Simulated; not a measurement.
How long does B3LYP take for C4H8O4?

C4H8O4 (SMILES CC(=O)O.CC(=O)O) has 16 atoms, and is taken here as neutral and with spin multiplicity 1. A geometry optimisation at the B3LYP-D4/def2-TZVP level (296 basis functions) needed 1.8 min, on 4 threads of an Arm Neoverse V1. Every run below took under five minutes.

Neighbour distances at the start: C–O 1.24 to 1.31 Å, C–C 1.51 Å, O–H 1.04 Å, C–H 1.10 to 1.11 Å. No bond of normal length joins C2H4O2 and C2H4O2, which come within 1.52 Å. Geometry optimisations, computed with an electronic-structure code.

Method     Basis                      Energy (hartree)  Wall time  Hardware
PBE-D4     def2-SVP (152 functions)   −457.36918        31 s       4 threads, Arm Neoverse V1
r²SCAN-D4  def2-TZVP (296 functions)  −458.16345        1.9 min    4 threads, Arm Neoverse V1
HF         6-31G* (136 functions)     −455.64607        25 s       4 threads, Arm Neoverse V1
B3LYP-D4   def2-TZVP (296 functions)  −458.42103        1.8 min    4 threads, Arm Neoverse V1
PBE0-D4    def2-TZVP (296 functions)  −457.89906        76 s       4 threads, Intel Xeon Platinum 8375C (Ice Lake)

No ratio to PBE-D4/def2-SVP is drawn for r²SCAN-D4/def2-TZVP, B3LYP-D4/def2-TZVP or PBE0-D4/def2-TZVP, since the runs differ in hardware or settings.

The B3LYP-D4/def2-TZVP run was launched with:
    dft run input.yaml --threads 4 --pin off --max-ram 10240MiB --backend cpu --events-out ev --progress --plain --runs-dir out

Times are wall-clock times, each measured once on a host shared with other jobs, which makes it rough. The times of the program are those of a development build of December 2026. Unless noted, its times include a search for a lower state from other starts. The results hold for the settings shown, and need not be converged.
